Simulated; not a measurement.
# Timings for SiN2H8O: PBE, CCSD(T) and more

SiN2H8O has 12 atoms, and is taken here as neutral and with spin multiplicity 1. A run at the CCSD(T)/def2-TZVPP level (247 basis functions) took 2.1 min, on 4 threads of an Arm Neoverse V1. Every run below took under five minutes.

Neighbour distances: Si–N 1.71 to 1.73 Å, Si–H 1.49 Å, O–H 0.96 to 0.97 Å, N–H 1.01 Å. No bond of normal length joins SiN2H6 and H2O, which come within 2.02 Å. The geometry need not be a minimum. Single points, run with an electronic-structure code. Each one ran with 4 threads of an Arm Neoverse V1.

| Method | Basis | Energy (hartree) | Correlation energy (hartree) | HOMO–LUMO gap (eV) | Wall time | Notes |
| --- | --- | --- | --- | --- | --- | --- |
| BLYP-D4 | def2-TZVPP (247 functions) | −479.14614 | – | – | 1.8 s |  |
| PBE-D4 | def2-TZVPP (247 functions) | −478.82466 | – | – | 1.7 s |  |
| B97M-V | def2-TZVPP (247 functions) | −479.07427 | – | – | 6.5 s |  |
| r²SCAN-D4 | def2-TZVPP (247 functions) | −479.06692 | – | – | 3.3 s |  |
| HF | STO-3G (32 functions) | −471.56129 | – | – | 0.10 s |  |
| B3LYP-D4 | def2-TZVPP (247 functions) | −479.23735 | – | – | 2.2 s |  |
| PBE0-D4 | def2-TZVPP (247 functions) | −478.86411 | – | 8.02 | 2.4 s |  |
| ωB97M-V | def2-TZVPP (247 functions) | −479.09267 | – | – | 6.5 s |  |
| B2PLYP | def2-TZVPP (247 functions) | −478.93591 | – | – | 4.5 s | 8 frozen orbitals |
| MP2 | def2-QZVPP (481 functions) | −478.42546 | −0.89072 | – | 19 s | 8 frozen orbitals |
| RPA@PBE | def2-TZVPP (247 functions) | −478.81710 | −1.34804 | – | 4.7 s | 8 frozen orbitals |
| CCSD(T) | def2-TZVPP (247 functions) | −478.40944 | −0.89412 | – | 2.1 min | 8 frozen orbitals |

At the same numerical settings on the same kind of machine, B2PLYP/def2-TZVPP took about 2.6 times as long as PBE-D4/def2-TZVPP, RPA@PBE/def2-TZVPP about 2.8 times and CCSD(T)/def2-TZVPP about 75 times. No ratio to PBE-D4/def2-TZVPP is drawn for MP2/def2-QZVPP, since the runs differ in settings.

The CCSD(T)/def2-TZVPP run was launched with `dft run in.yaml --threads 4 --pin off --events-out ev --progress --plain --max-ram 9574MiB`.

Times are wall-clock times, each measured once on a host shared with other jobs, which makes it rough. The times of the program are those of a development build of December 2026. Unless noted, its times include a search for a lower state from other starts. Results belong to these settings; their convergence is not shown here.
